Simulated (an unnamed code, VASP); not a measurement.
# How long does HSE06 take for CoPd?

The system is a crystal of composition CoPd. A run at the HSE06 level (2 atoms, 4×4×4 k mesh) took 21 min in VASP, with 1 MPI rank on an Intel Xeon Platinum 8375C (Ice Lake).

Cell: 2 atoms, space group Pm-3m, edges of 3.081 Å, angles of 90°, 14.62 Å³ per atom. Single point with populations, run with VASP 6.6.1. Settings: plane waves to 520 eV with PAW (Co, Pd); a 4×4×4 k mesh; spin-polarised. HSE06 took 21 min with 1 MPI rank on an Intel Xeon Platinum 8375C (Ice Lake). Result: no gap, pressure −5.2 GPa, net moment 2.31 μB.

The time of HSE06 includes a first step with PBE, which took 11 s.

Starting cell: 2 atoms, space group Pm-3m, edges of 2.926 Å, angles of 90°, 12.53 Å³ per atom. Relaxation of cell and atoms, run with the unnamed code. Further output: populations. Settings: plane waves to 420 eV with PAW; a 6×6×6 k mesh; spin-polarised; PBE. Result: relaxed volume 13.56 Å³/atom, no gap, net moment 2.25 μB.

Each step of the HSE06 run was launched with `mpirun -np 1 vasp_std > vasp.out`.

Each time is the wall time of a single run on a host shared with other jobs, which makes it rough. The 4×4×4 mesh is coarse, and a denser one would cost more. The results hold for the settings shown, and need not be converged.
